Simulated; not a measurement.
# How long does CCSD(T) take for C7H8?

C7H8 has 15 atoms, and is taken here with a charge of +1 and with spin multiplicity 2. A run at the CCSD(T)/def2-TZVPP level (329 basis functions) finished in 45 s, on one NVIDIA H100 GPU and 2 threads of an AMD EPYC 7R13 (Zen 3). Every run below took under a minute.

Neighbour distances: C–C 1.35 to 1.52 Å, C–H 1.08 Å. Single points, run with an electronic-structure code. Settings: unrestricted. Each one ran with one NVIDIA H100 GPU and 2 threads of an AMD EPYC 7R13 (Zen 3).

| Method | Basis | Energy (hartree) | Correlation energy (hartree) | Wall time | Notes |
| --- | --- | --- | --- | --- | --- |
| PBE-D4 | def2-TZVPP (329 functions) | −270.94357 | – | 11 s |  |
| r²SCAN-D4 | def2-TZVPP (329 functions) | −271.13768 | – | 8.5 s |  |
| B3LYP-D4 | def2-TZVPP (329 functions) | −271.31933 | – | 7.5 s |  |
| PBE0-D4 | def2-TZVPP (329 functions) | −270.97702 | – | 7.5 s |  |
| ωB97M-V | def2-TZVPP (329 functions) | −271.17085 | – | 14 s |  |
| B2PLYP | def2-TZVPP (329 functions) | −271.04192 | – | 10 s | 7 frozen orbitals |
| MP2 | def2-QZVPP (639 functions) | −270.65635 | −1.13335 | 18 s | 7 frozen orbitals |
| CCSD(T) | def2-TZVPP (329 functions) | −270.68006 | −1.16866 | 45 s | 7 frozen orbitals |

No ratio to PBE-D4/def2-TZVPP is drawn for the higher levels, because of different settings or searches for a lower state. A busy host probably lengthened the runs of PBE-D4/def2-TZVPP, B3LYP-D4/def2-TZVPP and PBE0-D4/def2-TZVPP.

The CCSD(T)/def2-TZVPP run was launched with `dft run in.yaml --threads 2 --pin off --events-out ev --progress --plain --max-ram 32768MiB --backend cuda --devices 0, --max-vram 18GiB`.

Each time is the wall time of a single run on a host shared with other jobs, which makes it rough. Other jobs may have used the GPU too. The program was a development build of December 2026, and later builds may differ in speed. Unless noted, its times include a search for a lower state from other starts. Results belong to these settings; their convergence is not shown here.
